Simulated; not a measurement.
Timings for C4H7BGeS: r²SCAN, CCSD(T) and more

C4H7BGeS (SMILES Bc1csc[c]1[GeH3]) has 14 atoms, and is taken here as neutral and with spin multiplicity 1. A run at the CCSD(T)/def2-SVP level (155 basis functions) took 1.9 min, on 2 threads of an Intel Xeon at 2.5 GHz (Skylake/Cascade Lake). Every run below took under five minutes.

Neighbour distances include: Ge–C 1.96 Å, C–S 1.71 to 1.74 Å, C–C 1.37 to 1.46 Å, B–C 1.53 Å. Single points, run with an electronic-structure code. Each run used 2 threads of an Intel Xeon at 2.5 GHz (Skylake/Cascade Lake).

Method   Basis                       Energy (hartree)  Correlation energy (hartree)  Wall time  Notes
MP2      def2-TZVPP (343 functions)  −2654.34033       −1.17077                      56 s       19 frozen orbitals
CCSD(T)  def2-SVP (155 functions)    −2653.63252       −1.06374                      1.9 min    19 frozen orbitals

No ratio is drawn from the two times, since the runs differ in settings.

Another geometry was used too. Neighbour distances include: Ge–C 1.94 Å, C–S 1.71 to 1.73 Å, C–C 1.36 to 1.44 Å, B–C 1.53 Å. Single point, run with an electronic-structure code. Settings: def2-SVP (155 functions); no search from other starts. r²SCAN-D4 took 7.5 s on 2 threads of an Intel Xeon at 2.5 GHz (Skylake/Cascade Lake). Result: energy −2655.98578 hartree, HOMO–LUMO gap 3.92 eV.

The CCSD(T)/def2-SVP run was launched with:
    dft run input.yaml --threads 2 --pin off --max-ram 5220MiB --events-out events.jsonl --progress --plain --runs-dir runs

Each time is the wall time of a single run on a host shared with other jobs, which makes it rough. The program was a development build of December 2026, and later builds may differ in speed. Unless noted, its times include a search for a lower state from other starts. Results belong to these settings; their convergence is not shown here.
